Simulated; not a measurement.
# What HF and r²SCAN cost for GaBNH7O

GaBNH7O (SMILES B[NH][GaH2-][OH2+]) has 11 atoms, and is taken here as neutral and with spin multiplicity 1. A run at the r²SCAN-D4/def2-SVP level (109 basis functions) took 1.5 s, on 2 threads of an Intel Xeon at 2.7 GHz. Every run below took under ten seconds.

Neighbour distances include: Ga–O 2.05 Å, Ga–N 1.90 Å, B–N 1.39 Å, Ga–H 1.55 Å. Single points, computed with an electronic-structure code. Hardware for each run: 2 threads of an Intel Xeon at 2.7 GHz.
- r²SCAN-D4 (def2-SVP, 109 functions; no search from other starts): 1.5 s; energy −2083.46554 hartree
- HF (STO-3G, 40 functions): 0.35 s; energy −2056.95575 hartree

No cost ratio is given, since the runs differ in settings.

The r²SCAN-D4/def2-SVP run was launched with `dft run input.yaml --threads 2 --pin off --max-ram 4350MiB --events-out events.jsonl --progress --plain --runs-dir runs`.

Each time is the wall time of a single run on a host shared with other jobs, which makes it rough. The times of the program are those of a development build of December 2026. Unless noted, its times include a search for a lower state from other starts. Results belong to these settings; their convergence is not shown here.
